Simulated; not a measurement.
# How long does CCSD(T) take for C4H6Si?

C4H6Si (SMILES C=CC1=C[SiH2]1) has 11 atoms, and is taken here as neutral and with spin multiplicity 1. A run at the CCSD(T)/def2-TZVPP level (250 basis functions) finished in 2.0 min, on 4 threads of an Arm Neoverse V1. Every run below took under five minutes.

Neighbour distances: Si–C 1.81 to 1.82 Å, C–C 1.33 to 1.44 Å, Si–H 1.48 Å, C–H 1.08 to 1.09 Å. Single points, run with an electronic-structure code. Each run used 4 threads of an Arm Neoverse V1.

| Method | Basis | Energy (hartree) | Correlation energy (hartree) | HOMO–LUMO gap (eV) | Dipole (D) | Wall time | Notes |
| --- | --- | --- | --- | --- | --- | --- | --- |
| BLYP-D4 | def2-TZVPP (250 functions) | −445.44582 | – | 4.06 | – | 2.5 s |  |
| revPBE-D4 | def2-TZVPP (250 functions) | −445.42556 | – | 4.10 | – | 2.4 s |  |
| B97M-V | def2-TZVPP (250 functions) | −445.43705 | – | 4.50 | – | 8.5 s |  |
| r²SCAN-D4 | def2-TZVPP (250 functions) | −445.37926 | – | 4.41 | 0.77 | 5.0 s | also forces |
| HSE06-D4 | def2-TZVPP (250 functions) | −445.17469 | – | 5.25 | – | 3.7 s |  |
| PBE0-D4 | def2-TZVPP (250 functions) | −445.19098 | – | 6.02 | – | 3.8 s |  |
| r²SCAN0-D4 | def2-TZVPP (250 functions) | −445.35789 | – | 6.22 | – | 5.5 s |  |
| B2PLYP | def2-TZVPP (250 functions) | −445.23551 | – | – | – | 6.0 s | 9 frozen orbitals |
| MP2 | def2-QZVPP (478 functions) | −444.68750 | −0.79877 | – | – | 35 s | 9 frozen orbitals |
| RPA@PBE | def2-TZVPP (250 functions) | −445.08044 | −1.26095 | – | – | 6.0 s | 9 frozen orbitals |
| CCSD(T) | def2-TZVPP (250 functions) | −444.70291 | −0.82987 | – | – | 2.0 min | 9 frozen orbitals |

On like hardware and at like settings, B2PLYP/def2-TZVPP took about 2.4 times as long as BLYP-D4/def2-TZVPP, RPA@PBE/def2-TZVPP about 2.4 times and CCSD(T)/def2-TZVPP about 48 times. No ratio to BLYP-D4/def2-TZVPP is drawn for r²SCAN-D4/def2-TZVPP or MP2/def2-QZVPP, since the runs differ in settings.

Each time is the wall time of a single run on a shared host, where other jobs can slow it. The times of the program are those of a development build of December 2026. Unless noted, its times include a search for a lower state from other starts. The results hold for the settings shown, and need not be converged.
